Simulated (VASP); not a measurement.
# Ti27SnC26 at 2 levels of theory: results, times and hardware

The system is a supercell of composition Ti27SnC26. A run at the r²SCAN level (54 atoms, 3×3×3 k mesh) needed 5.9 min in VASP, on one NVIDIA H100 GPU and 4 MPI ranks on an AMD EPYC 7R13 (Zen 3).

Cell: 54 atoms, edges of 9.161 Å, angles of 60°, 10.07 Å³ per atom. Single points with forces and stress, run with VASP 6.6.1. Settings: a 3×3×3 k mesh; no spin polarisation.
- PBE (plane waves to 520 eV with PAW (C, Sn_d, Ti_sv)): 73 min with 1 MPI rank on a virtual AMD Turin; gap 0.18 eV, pressure 11.8 GPa, largest force 0.018 eV/Å
- r²SCAN (plane waves to 580 eV with PAW (C, Sn_d, Ti_sv); also field gradients): 5.9 min on one NVIDIA H100 GPU and 4 MPI ranks on an AMD EPYC 7R13 (Zen 3); gap 0.27 eV, pressure 11.8 GPa, largest force 0.206 eV/Å

No cost ratio is given, since the runs differ in hardware and settings. The time of r²SCAN includes a first step with PBE, which took 2.2 min. A busy host probably lengthened the runs of PBE and r²SCAN.

Each step of the r²SCAN run was launched with `mpirun -np 4 vasp_std > vasp.out`.

Each time is the wall time of a single run on a host shared with other jobs, which makes it rough. Other jobs may have used the GPU too. Gaps lie between the cell's highest filled and lowest empty level on the k mesh. The results hold for the settings shown, and need not be converged.
